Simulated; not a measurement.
# CH2SSe: results and run times by method

CH2SSe has 5 atoms, and is taken here as neutral and with spin multiplicity 1. A run at the CCSD(T)/def2-TZVPP level (149 basis functions) needed 45 s, on 2 threads of an Arm Neoverse N1.

Neighbour distances: C–Se 1.80 Å, C–S 1.64 Å, Se–H 1.50 Å, S–H 1.38 Å. Single points, run with an electronic-structure code. Settings: def2-TZVPP (149 functions). Hardware for each run: 2 threads of an Arm Neoverse N1.

| Method | Energy (hartree) | Correlation energy (hartree) | HOMO–LUMO gap (eV) | Wall time | Notes |
| --- | --- | --- | --- | --- | --- |
| PBE-D4 | −2838.42570 | – | – | 2.6 s |  |
| r²SCAN-D4 | −2838.93780 | – | – | 6.0 s |  |
| B3LYP-D4 | −2839.05892 | – | – | 3.9 s |  |
| PBE0-D4 | −2838.52885 | – | 4.90 | 3.7 s |  |
| ωB97M-V | −2838.82029 | – | – | 12 s |  |
| CCSD(T) | −2837.00120 | −0.65758 | – | 45 s | 15 frozen orbitals |

On like hardware and at like settings, r²SCAN-D4 took about 2.3 times as long as PBE-D4, ωB97M-V about 4.7 times and CCSD(T) about 18 times.

The CCSD(T) run was launched with `dft run in.yaml --threads 2 --pin off --events-out ev --progress --plain --max-ram 4352MiB`.

Each time is the wall time of a single run on a shared host, where other jobs can slow it. The times of the program are those of a development build of December 2026. Unless noted, its times include a search for a lower state from other starts. Results belong to these settings; their convergence is not shown here.
